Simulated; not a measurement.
# What PBE and MP2 cost for GaSiH3O

GaSiH3O has 6 atoms, and is taken here as neutral and with spin multiplicity 1. A run at the MP2/def2-TZVP level (134 basis functions) needed 3.9 s, on 1 thread of an Arm Neoverse V2.

Neighbour distances: Ga–O 2.18 Å, Si–O 1.54 Å, Ga–H 1.67 Å, Si–H 1.48 Å. Single points, run with an electronic-structure code. Settings: def2-TZVP (134 functions). Each one ran with 1 thread of an Arm Neoverse V2.

| Method | Energy (hartree) | Correlation energy (hartree) | Wall time | Notes |
| --- | --- | --- | --- | --- |
| PBE | −2290.86123 | – | 4.2 s |  |
| r²SCAN | −2291.30281 | – | 8.7 s |  |
| HF | −2288.79662 | – | 2.1 s |  |
| B3LYP | −2291.46156 | – | 4.5 s |  |
| ωB97M-V | −2291.22650 | – | 17 s |  |
| MP2 | −2289.35742 | −0.56078 | 3.9 s | 15 frozen orbitals |

At the same numerical settings on the same kind of machine, ωB97M-V took about 8.0 times as long as HF. No ratio to HF is drawn for MP2, because of searches for a lower state.

The MP2 run was launched with `dft run job.yaml --threads 1 --pin off --max-ram 3480MiB --events-out events.jsonl --progress --plain --runs-dir runs`.

Times are wall-clock times, each measured once on a shared host, where other jobs can slow it. The times of the program are those of a development build of December 2026. Unless noted, its times include a search for a lower state from other starts. Results belong to these settings; their convergence is not shown here.
